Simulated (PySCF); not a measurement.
# The cost of calculations on PrH6O3

PrH6O3 has 10 atoms, and is taken here with a charge of +3 and with spin multiplicity 1. A run at the B3LYP level (105 basis functions) took 5.0 s in PySCF, on 2 threads of an Intel Xeon 6975P-C (Granite Rapids), building on an earlier run.

Neighbour distances: Pr–O 2.36 Å, O–H 1.00 Å. Single points with forces, run with PySCF 2.14.0. Settings: Pr lcecp-1-SVP with ECP48, O def2-SVP, H def2-SVP (105 functions); density fitting; 2 f electrons in the core, outside the multiplicity; started from an earlier run. Each one ran with 2 threads of an Intel Xeon 6975P-C (Granite Rapids).
- BP86: 4.6 s; energy −260.99053 hartree, HOMO–LUMO gap 5.68 eV
- revPBE: 5.2 s; energy −260.89786 hartree, HOMO–LUMO gap 5.47 eV
- B3LYP: 5.0 s; energy −260.94398 hartree, HOMO–LUMO gap 7.48 eV
- TPSSh: 7.5 s; energy −260.92686 hartree, HOMO–LUMO gap 6.83 eV

No ratio to BP86 is drawn for B3LYP or TPSSh, because of a start from an earlier run.

The B3LYP run was launched with `OMP_NUM_THREADS=2 python run.py`.

Times are wall-clock times, each measured once on a shared host, where other jobs can slow it. The results hold for the settings shown, and need not be converged.
